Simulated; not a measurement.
# Timings for C2H5AlBrCl: r²SCAN, CCSD(T) and more

C2H5AlBrCl (SMILES [CH3][Al-]1([Cl])[CH2][Br+]1) has 10 atoms, and is taken here as neutral and with spin multiplicity 1. A run at the CCSD(T)/def2-SVP level (121 basis functions) needed 29 s, on 2 threads of an Intel Xeon at 2.5 GHz (Skylake/Cascade Lake).

Neighbour distances include: Al–Br 2.69 Å, C–Br 2.01 Å, Al–Cl 2.12 Å, Al–C 1.94 to 1.96 Å. Single points, run with an electronic-structure code. Hardware for each run: 2 threads of an Intel Xeon at 2.5 GHz (Skylake/Cascade Lake).
- MP2 (def2-TZVPP, 264 functions; 21 frozen orbitals): 21 s; energy −3353.51625 hartree, correlation energy −0.89155 hartree
- CCSD(T) (def2-SVP, 121 functions; 21 frozen orbitals): 29 s; energy −3352.75366 hartree, correlation energy −0.77521 hartree

No cost ratio is given, since the runs differ in settings.

Another geometry was used too. Neighbour distances include: Al–Br 2.59 Å, C–Br 2.02 Å, Al–Cl 2.03 Å, Al–C 1.98 to 2.02 Å. Single point, run with an electronic-structure code. Settings: def2-SVP (121 functions); no search from other starts. r²SCAN-D4 took 4.8 s on 2 threads of an Intel Xeon at 2.5 GHz (Skylake/Cascade Lake). Result: energy −3355.39035 hartree, HOMO–LUMO gap 5.36 eV.

The CCSD(T)/def2-SVP run was launched with `dft run input.yaml --threads 2 --pin off --max-ram 5220MiB --events-out events.jsonl --progress --plain --runs-dir runs`.

Times are wall-clock times, each measured once on a shared host, where other jobs can slow it. The program was a development build of December 2026, and later builds may differ in speed. Unless noted, its times include a search for a lower state from other starts. Results belong to these settings; their convergence is not shown here.
